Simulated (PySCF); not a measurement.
# What CAM-B3LYP and PBE0 cost for CH7FN

CH7FN (SMILES C[NH3+].F) has 10 atoms, and is taken here with a charge of +1 and with spin multiplicity 1. An NMR calculation at the PBE0/pcSseg-2 level (206 basis functions) needed 23 s in PySCF, on 1 thread of an Arm Neoverse V1. Every run below took under a minute.

Neighbour distances: C–N 1.49 Å, F–H 0.93 Å, N–H 1.02 to 1.03 Å, C–H 1.09 Å. No bond of normal length joins CH6N and HF, which come within 1.77 Å. TDDFT calculation with polarisability, computed with PySCF 2.14.0 (with in-house routines). Settings: def2-SVPD (119 functions); density fitting. CAM-B3LYP (6 singlets and 2 triplets) took 8.1 s on 1 thread of an Arm Neoverse V2. Result: lowest singlet excitation 10.71 eV, HOMO–LUMO gap 14.23 eV.

The geometry is the same as above. NMR calculation with field gradients, run with PySCF 2.14.0 (with in-house routines). Settings: pcSseg-2 (206 functions); density fitting. PBE0 took 23 s on 1 thread of an Arm Neoverse V1. Result: mean C shielding 153.4 ppm, mean H shielding 27.07 ppm, HOMO–LUMO gap 11.80 eV.

Each time is the wall time of a single run on a host shared with other jobs, which makes it rough. The results hold for the settings shown, and need not be converged.
